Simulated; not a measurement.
# The cost of calculations on GeCl2F2

GeCl2F2 has 5 atoms, and is taken here with a charge of −1 and with spin multiplicity 2. A run at the PBE0-D4/def2-TZVPD level (226 basis functions) took 14 s, on 4 threads of an Arm Neoverse N1, building on an earlier run. Every run below took under a minute.

Neighbour distances: Ge–Cl 2.13 Å, Ge–F 1.73 Å. Single points, computed with an electronic-structure code. Settings: def2-TZVPD (226 functions); unrestricted; no search from other starts; started from an earlier run. Each run used 4 threads of an Arm Neoverse N1.

| Method | Energy (hartree) | Wall time |
| --- | --- | --- |
| PBE-D4 | −3196.54070 | 7.5 s |
| r²SCAN-D4 | −3197.25666 | 18 s |
| PBE0-D4 | −3196.65434 | 14 s |

No ratio to PBE-D4 is drawn for r²SCAN-D4 or PBE0-D4, because of a start from an earlier run. The highest filled level lies above zero in at least one run, where the extra charge is then held only by the finite basis.

The PBE0-D4 run was launched with `dft run in.yaml --threads 4 --pin off --events-out ev --progress --plain --max-ram 3916MiB`.

Times are wall-clock times, each measured once on a host shared with other jobs, which makes it rough. The program was a development build of December 2026, and later builds may differ in speed. Results belong to these settings; their convergence is not shown here.
